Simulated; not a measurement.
# CH10O2Si3 at 3 levels of theory: results, times and hardware

CH10O2Si3 (SMILES CO[SiH2][SiH](O)[SiH3]) has 16 atoms, and is taken here as neutral and with spin multiplicity 1. A run at the CCSD(T)/def2-SVP level (146 basis functions) needed 43 s, on 2 threads of an Arm Neoverse V2. Every run below took under a minute.

Neighbour distances include: Si–Si 2.35 to 2.36 Å, Si–O 1.69 Å, C–O 1.41 Å, Si–H 1.49 to 1.50 Å. Single points, computed with an electronic-structure code. Hardware for each run: 2 threads of an Arm Neoverse V2.
- MP2 (def2-TZVPP, 359 functions; 18 frozen orbitals): 18 s; energy −1061.42077 hartree, correlation energy −1.02815 hartree
- CCSD(T) (def2-SVP, 146 functions; 18 frozen orbitals): 43 s; energy −1060.75703 hartree, correlation energy −0.91516 hartree

No ratio is drawn from the two times, since the runs differ in settings.

Another geometry was used too. Neighbour distances include: Si–Si 2.32 Å, Si–O 1.63 to 1.64 Å, C–O 1.39 Å, Si–H 1.46 to 1.48 Å. Single point, run with an electronic-structure code. Settings: def2-SVP (146 functions); no search from other starts. r²SCAN-D4 took 3.6 s on 2 threads of an Arm Neoverse V2. Result: energy −1062.48157 hartree, HOMO–LUMO gap 4.97 eV.

The CCSD(T)/def2-SVP run was launched with `dft run input.yaml --threads 2 --pin off --max-ram 5220MiB --events-out events.jsonl --progress --plain --runs-dir runs`.

Each time is the wall time of a single run on a host shared with other jobs, which makes it rough. The program was a development build of December 2026, and later builds may differ in speed. Unless noted, its times include a search for a lower state from other starts. Results belong to these settings; their convergence is not shown here.
